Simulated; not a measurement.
Timings for C2H3Cl3GaN: BLYP, CCSD(T) and more

C2H3Cl3GaN (SMILES CC#[N+][Ga-]([Cl])([Cl])[Cl]) has 10 atoms, and is taken here as neutral and with spin multiplicity 1. A run at the CCSD(T)/def2-SVP level (143 basis functions) needed 8.0 s, on 4 threads of an AMD EPYC 9R45 (Zen 5). Every run below took under ten seconds.

Neighbour distances include: Ga–Cl 2.15 Å, Ga–N 2.07 Å, C–N 1.14 Å, C–C 1.44 Å. Single points, computed with an electronic-structure code. Hardware for each run: 4 threads of an AMD EPYC 9R45 (Zen 5).

Method     Basis                       Energy (hartree)  Correlation energy (hartree)  HOMO–LUMO gap (eV)  Dipole (D)  Wall time  Notes
BLYP-D4    def2-TZVPP (309 functions)  −3438.53557       –                             4.51                –           1.2 s
revPBE-D4  def2-TZVPP (309 functions)  −3438.09072       –                             4.59                –           1.2 s
B97M-V     def2-TZVPP (309 functions)  −3437.77227       –                             5.35                –           4.6 s
r²SCAN-D4  def2-TZVPP (309 functions)  −3438.33091       –                             5.15                9.65        2.6 s      also forces
HSE06-D4   def2-TZVPP (309 functions)  −3437.61564       –                             6.25                –           2.9 s
PBE0-D4    def2-TZVPP (309 functions)  −3437.64668       –                             7.04                –           2.5 s
ωB97X-V    def2-TZVPP (309 functions)  −3438.08281       –                             11.78               –           4.9 s
PBE-QIDH   def2-TZVPP (309 functions)  −3437.03833       –                             –                   –           3.8 s      27 frozen orbitals
MP2        def2-TZVPP (309 functions)  −3435.27259       −1.29046                      –                   –           2.9 s      27 frozen orbitals
RPA@PBE    def2-TZVPP (309 functions)  −3435.93552       −2.04902                      –                   –           3.0 s      27 frozen orbitals
CCSD(T)    def2-SVP (143 functions)    −3434.20322       −1.09384                      –                   –           8.0 s      27 frozen orbitals

On like hardware and at like settings, PBE-QIDH/def2-TZVPP took about 3.0 times as long as BLYP-D4/def2-TZVPP, MP2/def2-TZVPP about 2.3 times and RPA@PBE/def2-TZVPP about 2.4 times. No ratio to BLYP-D4/def2-TZVPP is drawn for r²SCAN-D4/def2-TZVPP or CCSD(T)/def2-SVP, since the runs differ in settings.

The CCSD(T)/def2-SVP run was launched with:
    dft run in.yaml --threads 4 --pin off --events-out ev --progress --plain --max-ram 11315MiB

Times are wall-clock times, each measured once on a host shared with other jobs, which makes it rough. The times of the program are those of a development build of December 2026. Unless noted, its times include a search for a lower state from other starts. The results hold for the settings shown, and need not be converged.
